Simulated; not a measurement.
# CLiMgN at 3 levels of theory: results, times and hardware

CLiMgN has 4 atoms, and is taken here as neutral and with spin multiplicity 1. A run at the CCSD(T)/def2-TZVPP level (113 basis functions) finished in 26 s, on 1 thread of an Intel Xeon at 2.5 GHz (Skylake/Cascade Lake). Every run below took under a minute.

Neighbour distances include: Mg–C 2.45 Å, Li–Mg 2.87 Å, C–N 1.17 Å, Li–N 1.86 Å. Single points, computed with an electronic-structure code. Hardware for each run: 1 thread of an Intel Xeon at 2.5 GHz (Skylake/Cascade Lake).

| Method | Basis | Energy (hartree) | Correlation energy (hartree) | HOMO–LUMO gap (eV) | Dipole (D) | Wall time | Notes |
| --- | --- | --- | --- | --- | --- | --- | --- |
| PBE0 | def2-TZVPD (126 functions) | −300.25574 | – | 3.17 | 3.03 | 6.3 s | also forces |
| CCSD(T) | def2-TZVPP (113 functions) | −300.03542 | −0.60818 | – | – | 26 s | 3 frozen orbitals |

No ratio is drawn from the two times, since the runs differ in settings.

Another geometry was used too. Neighbour distances include: Mg–C 2.38 Å, Li–Mg 2.51 Å, C–N 1.17 Å, Li–N 1.89 Å. Single point, run with an electronic-structure code. Settings: def2-SVP (55 functions); no search from other starts. r²SCAN-D4 took 2.3 s on 1 thread of an Intel Xeon at 2.5 GHz (Skylake/Cascade Lake). Result: energy −300.21146 hartree.

The CCSD(T)/def2-TZVPP run was launched with `dft run input.yaml --threads 1 --pin off --max-ram 2610MiB --events-out events.jsonl --progress --plain --runs-dir runs`.

Each time is the wall time of a single run on a shared host, where other jobs can slow it. The program was a development build of December 2026, and later builds may differ in speed. Unless noted, its times include a search for a lower state from other starts. The results hold for the settings shown, and need not be converged.
